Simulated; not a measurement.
# BPH4ClF: results and run times by method

BPH4ClF has 8 atoms, and is taken here as neutral and with spin multiplicity 1. A geometry optimisation at the PBE0-D4/6-31G* level (76 basis functions) took 1.9 min, on 1 thread of an Arm Neoverse V1.

Neighbour distances at the start include: B–Cl 1.76 Å, B–P 1.92 Å, B–F 1.32 Å, P–H 1.42 Å. No bond of normal length joins BPH2ClF and H2, which come within 2.40 Å. Geometry optimisation, computed with an electronic-structure code. Settings: 6-31G* (76 functions). PBE0-D4 took 1.9 min on 1 thread of an Arm Neoverse V1. Result: energy −928.26376 hartree, dipole 1.29 D.

Neighbour distances at the start include: B–Cl 1.77 Å, B–P 1.92 Å, B–F 1.30 Å, P–H 1.40 Å. No bond of normal length joins BPH2ClF and H2, which come within 2.40 Å. Geometry optimisation, run with an electronic-structure code. Settings: def2-mTZVP (94 functions). HF took 36 s on 2 threads of an Arm Neoverse N1. Result: energy −926.81067 hartree, dipole 1.34 D.

The PBE0-D4/6-31G* run was launched with `dft run input.yaml --threads 1 --pin off --max-ram 2048MiB --backend cpu --events-out ev --progress --plain --runs-dir out`.

Each time is the wall time of a single run on a host shared with other jobs, which makes it rough. The program was a development build of December 2026, and later builds may differ in speed. Unless noted, its times include a search for a lower state from other starts. Results belong to these settings; their convergence is not shown here.
